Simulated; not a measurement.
CNa at 8 levels of theory: results, times and hardware

CNa has 2 atoms, and is taken here with a charge of −1 and with spin multiplicity 1. A run at the RPA@PBE/aug-cc-pVDZ level (50 basis functions) took 25 s, on 1 thread of an Arm Neoverse V1. Every run below took under a minute.

Neighbour distances: Na–C 2.28 Å. Single points, run with an electronic-structure code. Settings: aug-cc-pVDZ (50 functions); unrestricted. Each one ran with 1 thread of an Arm Neoverse V1.

Method   Energy (hartree)  Correlation energy (hartree)  Wall time  Notes
PBE      −200.03612        –                             29 s
r²SCAN   −200.15387        –                             54 s       also forces
HF       −199.57059        –                             3.1 s
B3LYP    −200.22179        –                             28 s
HSE06    −200.04582        –                             34 s
ωB97X-V  −200.14767        –                             50 s
B2PLYP   −200.04126        –                             41 s       6 frozen orbitals
RPA@PBE  −199.74764        −0.20706                      25 s       6 frozen orbitals

No ratio to PBE is drawn for the higher levels, because of different settings or searches for a lower state. The highest filled level lies above zero in at least one run, where the extra charge is then held only by the finite basis. ⟨S²⟩ of the unrestricted determinant reaches 2.00, against 0.00 for a pure spin state.

The RPA@PBE run was launched with:
    dft run in.yaml --threads 1 --pin off --events-out ev --progress --plain --max-ram 2393MiB

Each time is the wall time of a single run on a host shared with other jobs, which makes it rough. The program was a development build of December 2026, and later builds may differ in speed. Unless noted, its times include a search for a lower state from other starts. Results belong to these settings; their convergence is not shown here.
